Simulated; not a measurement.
# How long does CCSDT(Q) take for BS?

BS has 2 atoms, and is taken here with a charge of +1 and with spin multiplicity 1. A run at the CCSDT(Q)/cc-pVTZ level (64 basis functions) took 18 s, on 1 thread of an Arm Neoverse V2.

Neighbour distances: B–S 1.70 Å. Single points, computed with an electronic-structure code. Hardware for each run: 1 thread of an Arm Neoverse V2.

| Method | Basis | Energy (hartree) | Correlation energy (hartree) | Wall time | Notes |
| --- | --- | --- | --- | --- | --- |
| LDA | cc-pVTZ (64 functions) | −420.91823 | – | 3.1 s | unrestricted |
| PBE | cc-pVTZ (64 functions) | −422.36883 | – | 7.5 s | unrestricted |
| r²SCAN | cc-pVTZ (64 functions) | −422.53876 | – | 23 s | unrestricted |
| HF | cc-pVTZ (64 functions) | −421.82715 | – | 1.3 s | unrestricted |
| HSE06 | cc-pVTZ (64 functions) | −422.39500 | – | 9.0 s | unrestricted |
| PBE0 | cc-pVTZ (64 functions) | −422.40385 | – | 5.0 s | unrestricted |
| ωB97M-V | cc-pVTZ (64 functions) | −422.54832 | – | 24 s | unrestricted |
| B2PLYP | cc-pVTZ (64 functions) | −422.43190 | – | 9.5 s | 6 frozen orbitals; unrestricted |
| MP2 | aug-cc-pVDZ (50 functions) | −421.94987 | −0.13965 | 0.96 s | 6 frozen orbitals; unrestricted; no search from other starts; also forces |
| RPA@PBE | cc-pVTZ (64 functions) | −422.16297 | −0.39136 | 11 s | 6 frozen orbitals; unrestricted |
| SC-NEVPT2(4,6) | STO-3G (14 functions) | −417.25384 | – | 0.39 s | frozen core |
| CCSD(T) | cc-pVTZ (64 functions) | −422.03785 | −0.28834 | 2.7 s | 6 frozen orbitals |
| CCSD(T) | def2-QZVPP (127 functions) | −422.05927 | −0.30347 | 14 s | 6 frozen orbitals |
| CCSDT | def2-SVPD (47 functions) | −421.83275 | −0.24960 | 4.3 s | 6 frozen orbitals |
| CCSDT(Q) | cc-pVTZ (64 functions) | −422.04092 | −0.29141 | 18 s | 6 frozen orbitals |
| CCSDTQ | 6-31G (22 functions) | −421.82800 | −0.15910 | 3.6 s | 6 frozen orbitals |
| full CI | 6-31G (22 functions) | −421.82776 | – | 5.5 s | 6 frozen orbitals |

With matching settings and hardware, CCSDT(Q)/cc-pVTZ took about 6.4 times as long as CCSD(T)/cc-pVTZ. No ratio to CCSD(T)/cc-pVTZ is drawn for CCSDT/def2-SVPD, CCSDTQ/6-31G or full CI/6-31G, since the runs differ in settings. ⟨S²⟩ of the unrestricted determinant reaches 1.06, against 0.00 for a pure spin state. CCSDT(Q)/cc-pVTZ lies 3.07 millihartree below CCSD(T)/cc-pVTZ.

The CCSDT(Q)/cc-pVTZ run was launched with `dft run in.yaml --threads 1 --pin off --events-out ev --progress --plain --max-ram 2393MiB`.

Times are wall-clock times, each measured once on a host shared with other jobs, which makes it rough. The program was a development build of December 2026, and later builds may differ in speed. Unless noted, its times include a search for a lower state from other starts. The results hold for the settings shown, and need not be converged.
